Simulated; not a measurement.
# Mg12O12F: results and run times by method

The system is a supercell of composition Mg12O12F. A run at the HSE06 level (25 atoms, 1×1×1 shifted k mesh) needed 7.2 s, on one NVIDIA H100 GPU and 4 threads of an AMD EPYC 7R13 (Zen 3). Every run below took under a minute.

Cell: 25 atoms, edges of 5.960, 5.960 and 8.940 Å, angles of 60°, 8.98 Å³ per atom. Single points with forces, populations and analysis of states, run with an electronic-structure code. Settings: a 1×1×1 shifted k mesh; spin-polarised; symmetry off.

| Method | Basis | Gap (eV) | Largest force (eV/Å) | Net moment (μB) | Wall time | Hardware |
| --- | --- | --- | --- | --- | --- | --- |
| r²SCAN | PAW, 500 eV | 2.34 | 0.153 | 1.00 | 16 s | 4 threads, AMD EPYC 7R13 (Zen 3) |
| HSE06 | PAW, 420 eV | 4.05 | 0.247 | 1.00 | 7.2 s | 1 × NVIDIA H100 + 4 threads, AMD EPYC 7R13 (Zen 3) |

No cost ratio is given, since the runs differ in hardware and settings. At one k point in this cell, the results of HSE06 may be off.

The HSE06 run was launched with `dft run in.yaml --threads 4 --pin off --max-ram 42750MiB --runs-dir r --events-out ev --progress --plain --backend cuda --devices 0, --max-vram 37GiB`.

Times are wall-clock times, each measured once on a shared host, where other jobs can slow it. Other jobs may have used the GPU too. The program was a development build of December 2026, and later builds may differ in speed. With spin, its times can include a search for a lower state. Gaps lie between the cell's highest filled and lowest empty level on the k mesh. The 1×1×1 mesh is coarse, and a denser one would cost more. Results belong to these settings; their convergence is not shown here.
